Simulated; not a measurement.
What PBE0 and CCSD(T) cost for C2H5BClGa

C2H5BClGa has 10 atoms, and is taken here as neutral and with spin multiplicity 1. A run at the CCSD(T)/def2-SVP level (117 basis functions) needed 18 s, on 2 threads of an Arm Neoverse V1. Every run below took under a minute.

Neighbour distances include: Ga–Cl 2.70 Å, Ga–C 2.29 Å, B–Cl 1.86 Å, C–C 1.51 Å. Single points, run with an electronic-structure code. Hardware for each run: 2 threads of an Arm Neoverse V1.

Method   Basis                       Energy (hartree)  Correlation energy (hartree)  HOMO–LUMO gap (eV)  Dipole (D)  Wall time  Notes
PBE0     def2-TZVPD (256 functions)  −2488.67394       –                             4.33                1.86        15 s       also forces
MP2      def2-TZVPP (253 functions)  −2487.00619       −0.84971                      –                   –           9.9 s      17 frozen orbitals
CCSD(T)  def2-SVP (117 functions)    −2486.41096       −0.77005                      –                   –           18 s       17 frozen orbitals

No ratio to PBE0/def2-TZVPD is drawn for MP2/def2-TZVPP or CCSD(T)/def2-SVP, since the runs differ in settings.

The CCSD(T)/def2-SVP run was launched with:
    dft run input.yaml --threads 2 --pin off --max-ram 4350MiB --events-out events.jsonl --progress --plain --runs-dir runs

Times are wall-clock times, each measured once on a host shared with other jobs, which makes it rough. The program was a development build of December 2026, and later builds may differ in speed. Unless noted, its times include a search for a lower state from other starts. The results hold for the settings shown, and need not be converged.
